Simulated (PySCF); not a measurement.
C6H3BrS3 at 2 levels of theory: results, times and hardware

C6H3BrS3 (SMILES Sc1cc2scc(Br)c2s1) has 13 atoms, and is taken here as neutral and with spin multiplicity 1. A run at the B3LYP/def2-SVP level (185 basis functions) finished in 14 s in PySCF, on 1 thread of an AMD EPYC 7B13 (Zen 3).

Neighbour distances include: C–Br 1.89 Å, C–S 1.73 to 1.75 Å, C–C 1.36 to 1.41 Å, S–H 1.33 Å. Single point, run with PySCF 2.14.0 (with in-house routines). Settings: def2-SVP (185 functions); density fitting. B3LYP took 14 s on 1 thread of an AMD EPYC 7B13 (Zen 3). Result: energy −3998.36257 hartree, HOMO–LUMO gap 4.63 eV, dipole 2.11 D.

The geometry is the same as above. NMR calculation, computed with PySCF 2.14.0 (with in-house routines). Settings: pcSseg-1 (230 functions); density fitting. KT2 took 55 s on 1 thread of an AMD EPYC 7B13 (Zen 3). Result: mean C shielding 61.4 ppm, mean H shielding 25.80 ppm, HOMO–LUMO gap 3.30 eV.

Each time is the wall time of a single run on a shared host, where other jobs can slow it. The results hold for the settings shown, and need not be converged.
